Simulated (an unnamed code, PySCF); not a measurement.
C7H4FN at 7 levels of theory: results, times and hardware

C7H4FN (SMILES N#Cc1cccc(F)c1) has 13 atoms, and is taken here as neutral and with spin multiplicity 1.

Neighbour distances: C–F 1.33 Å, C–N 1.15 Å, C–C 1.38 to 1.43 Å, C–H 1.08 Å. NMR calculations, computed with PySCF 2.14.0 (with in-house routines). Settings: pcSseg-2 (380 functions); density fitting. Hardware for each run: 1 thread of an Arm Neoverse V1.

Method   Mean C shielding (ppm)  Mean H shielding (ppm)  HOMO–LUMO gap (eV)  Wall time  Notes
KT3      56.8                    24.29                   4.22                1.7 min
B97-2    50.5                    24.05                   5.77                71 s
PBE0     48.3                    23.87                   6.05                75 s       also field gradients
ωB97X-D  47.0                    23.96                   9.49                93 s

At the same numerical settings on the same kind of machine, ωB97X-D took about as long as KT3. No ratio to KT3 is drawn for PBE0, since the runs differ in settings.

Another geometry was used too. Neighbour distances: C–F 1.34 Å, C–N 1.17 Å, C–C 1.40 to 1.44 Å, C–H 1.10 Å. Single points, computed with the unnamed code. Each one ran with 2 threads of an Intel Xeon at 2.5 GHz (Skylake/Cascade Lake).

Method   Basis                       Energy (hartree)  Correlation energy (hartree)  Notes
MP2      def2-TZVPP (335 functions)  −422.95088        −1.51492                      9 frozen orbitals
CCSD(T)  def2-SVP (146 functions)    −422.27310        −1.31864                      9 frozen orbitals

Another geometry was used too. Neighbour distances: C–F 1.35 Å, C–N 1.15 Å, C–C 1.38 to 1.42 Å, C–H 1.08 Å. Single point, computed with the unnamed code. Settings: def2-SVP (146 functions); no search from other starts. r²SCAN-D4 result: energy −423.18258 hartree, HOMO–LUMO gap 4.51 eV.

The MP2/def2-TZVPP run was launched with:
    dft run input.yaml --threads 2 --pin off --max-ram 5220MiB --events-out events.jsonl --progress --plain --runs-dir runs

Each time is the wall time of a single run on a shared host, where other jobs can slow it. The unnamed code was a development build of December 2026. Results belong to these settings; their convergence is not shown here.
